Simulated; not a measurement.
# How long does PBE0 take for CH5GaO?

CH5GaO has 8 atoms, and is taken here as neutral and with spin multiplicity 3, which need not be its ground state. A run at the PBE0-D4/def2-TZVP level (140 basis functions) needed 6.5 s, on 4 threads of an Arm Neoverse V1. Every run below took under ten seconds.

Neighbour distances: Ga–O 1.79 Å, C–O 1.41 Å, Ga–H 1.56 to 1.57 Å, C–H 1.09 to 1.10 Å. Single points, computed with an electronic-structure code. Settings: def2-TZVP (140 functions); unrestricted; no search from other starts. Each one ran with 4 threads of an Arm Neoverse V1.

| Method | Energy (hartree) | Wall time | Notes |
| --- | --- | --- | --- |
| PBE-D4 | −2040.63046 | 2.2 s | started from an earlier run |
| r²SCAN-D4 | −2040.98450 | 4.3 s | started from an earlier run |
| PBE0-D4 | −2040.66383 | 6.5 s |  |

No ratio to PBE-D4 is drawn for r²SCAN-D4 or PBE0-D4, because of different settings or a start from an earlier run.

The PBE0-D4 run was launched with `dft run in.yaml --threads 4 --pin off --events-out ev --progress --plain --max-ram 3916MiB`.

Each time is the wall time of a single run on a shared host, where other jobs can slow it. The times of the program are those of a development build of December 2026. Results belong to these settings; their convergence is not shown here.
